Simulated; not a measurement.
# The cost of calculations on Si2N2H8

Si2N2H8 (SMILES N[SiH2]N[SiH3]) has 12 atoms, and is taken here as neutral and with spin multiplicity 3, which need not be its ground state. A run at the ωB97M-V/aug-cc-pVTZ level (376 basis functions) needed 66 s, on 4 threads of an Arm Neoverse V2.

Neighbour distances: Si–N 1.71 to 1.72 Å, Si–H 1.48 to 1.49 Å, N–H 1.01 Å. Single points with forces, run with an electronic-structure code. Settings: unrestricted. Each one ran with 4 threads of an Arm Neoverse V2.
- revPBE0 (def2-mTZVP, 106 functions; density fitting): 4.6 s; energy −693.01881 hartree, dipole 3.29 D
- ωB97 (aug-pcseg-2, 376 functions; density fitting): 46 s; energy −693.18171 hartree, dipole 4.80 D
- ωB97M-V (aug-cc-pVTZ, 376 functions): 66 s; energy −693.11831 hartree, dipole 4.01 D

No ratio to revPBE0/def2-mTZVP is drawn for ωB97/aug-pcseg-2 or ωB97M-V/aug-cc-pVTZ, since the runs differ in settings.

The ωB97M-V/aug-cc-pVTZ run was launched with `dft run in.yaml --threads 4 --pin off --events-out ev --progress --plain --max-ram 10444MiB`.

Each time is the wall time of a single run on a shared host, where other jobs can slow it. The program was a development build of December 2026, and later builds may differ in speed. Unless noted, its times include a search for a lower state from other starts. The results hold for the settings shown, and need not be converged.
